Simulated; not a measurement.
# C7H5FO at 3 levels of theory: results, times and hardware

C7H5FO (SMILES CC#CC1=C(F)C=C1O) has 14 atoms, and is taken here as neutral and with spin multiplicity 1. A run at the CCSD(T)/def2-SVP level (151 basis functions) took 2.6 min, on 2 threads of an Intel Xeon at 2.5 GHz (Skylake/Cascade Lake).

Neighbour distances include: C–F 1.32 Å, C–O 1.32 Å, C–C 1.24 to 1.58 Å, O–H 0.98 Å. Single points, run with an electronic-structure code. Each one ran with 2 threads of an Intel Xeon at 2.5 GHz (Skylake/Cascade Lake).

| Method | Basis | Energy (hartree) | Correlation energy (hartree) | Wall time | Notes |
| --- | --- | --- | --- | --- | --- |
| MP2 | def2-TZVPP (349 functions) | −443.82538 | −1.56836 | 68 s | 9 frozen orbitals |
| CCSD(T) | def2-SVP (151 functions) | −443.10654 | −1.36365 | 2.6 min | 9 frozen orbitals |

No cost ratio is given, since the runs differ in settings.

Another geometry was used too. Neighbour distances include: C–F 1.33 Å, C–O 1.33 Å, C–C 1.21 to 1.58 Å, O–H 0.97 Å. Single point, computed with an electronic-structure code. Settings: def2-SVP (151 functions); no search from other starts. r²SCAN-D4 took 6.0 s on 2 threads of an Intel Xeon at 2.5 GHz (Skylake/Cascade Lake). Result: energy −444.05745 hartree, HOMO–LUMO gap 1.87 eV.

The CCSD(T)/def2-SVP run was launched with `dft run input.yaml --threads 2 --pin off --max-ram 5220MiB --events-out events.jsonl --progress --plain --runs-dir runs`.

Each time is the wall time of a single run on a host shared with other jobs, which makes it rough. The program was a development build of December 2026, and later builds may differ in speed. Unless noted, its times include a search for a lower state from other starts. The results hold for the settings shown, and need not be converged.
